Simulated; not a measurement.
# Timings for C4H4FN3: r²SCAN, CCSD(T) and more

C4H4FN3 (SMILES C=Cc1nc(F)n[nH]1) has 12 atoms, and is taken here as neutral and with spin multiplicity 1. A run at the CCSD(T)/def2-SVP level (132 basis functions) finished in 27 s, on 4 threads of an Arm Neoverse V1. Every run below took under a minute.

Neighbour distances include: C–F 1.32 Å, N–N 1.35 Å, C–N 1.33 to 1.37 Å, C–C 1.35 to 1.45 Å. Single points, run with an electronic-structure code. Each one ran with 4 threads of an Arm Neoverse V1.
- MP2 (def2-TZVPP, 304 functions; 8 frozen orbitals): 7.5 s; energy −418.17420 hartree, correlation energy −1.46902 hartree
- CCSD(T) (def2-SVP, 132 functions; 8 frozen orbitals): 27 s; energy −417.48361 hartree, correlation energy −1.26424 hartree

No cost ratio is given, since the runs differ in settings.

Another geometry was used too. Neighbour distances include: C–F 1.31 Å, N–N 1.34 Å, C–N 1.31 to 1.35 Å, C–C 1.33 to 1.44 Å. Single point, run with an electronic-structure code. Settings: def2-SVP (132 functions); no search from other starts. r²SCAN-D4 took 1.6 s on 4 threads of an Arm Neoverse V1. Result: energy −418.36768 hartree.

The CCSD(T)/def2-SVP run was launched with `dft run input.yaml --threads 4 --pin off --max-ram 7830MiB --events-out events.jsonl --progress --plain --runs-dir runs`.

Each time is the wall time of a single run on a host shared with other jobs, which makes it rough. The program was a development build of December 2026, and later builds may differ in speed. Unless noted, its times include a search for a lower state from other starts. The results hold for the settings shown, and need not be converged.
